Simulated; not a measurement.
Timings for Zr31MoO64: PBEsol and HSE06

The system is a supercell of composition Zr31MoO64 with a charge of +2 per cell. A run at the HSE06 level (96 atoms, 1×1×1 shifted k mesh) finished in 55 s, on one NVIDIA GB300 GPU and 8 threads of an Arm Neoverse V2. Every run below took under a minute.

Cell: 96 atoms, edges of 10.256, 10.423 and 10.590 Å, angles of 90°, 99.6° and 90°, 11.63 Å³ per atom. Single point with forces, populations and analysis of states, run with an electronic-structure code. Settings: plane waves to 420 eV with PAW; a 1×1×1 shifted k mesh; no spin polarisation; symmetry off. HSE06 took 55 s on one NVIDIA GB300 GPU and 8 threads of an Arm Neoverse V2. Result: gap 3.13 eV, largest force 0.741 eV/Å.

The forces show that the atoms are well away from equilibrium.

Starting cell: 96 atoms, edges of 10.256, 10.423 and 10.590 Å, angles of 90°, 99.6° and 90°, 11.63 Å³ per atom. Its atoms' positions may differ from those above. Relaxation of the atoms, computed with an electronic-structure code. Further output: populations. Settings: plane waves to 420 eV with PAW; a 1×1×1 shifted k mesh; no spin polarisation; symmetry off. PBEsol took 14 s on one NVIDIA GB300 GPU and 8 threads of an Arm Neoverse V2. Result: gap 1.93 eV.

The HSE06 run was launched with:
    dft run in.yaml --threads 8 --pin off --max-ram 118750MiB --runs-dir r --events-out ev --progress --plain --backend cuda --devices 0,

Times are wall-clock times, each measured once on a host shared with other jobs, which makes it rough. Other jobs may have used the GPU too. The times of the program are those of a development build of December 2026. Gaps lie between the cell's highest filled and lowest empty level on the k mesh. Results belong to these settings; their convergence is not shown here.
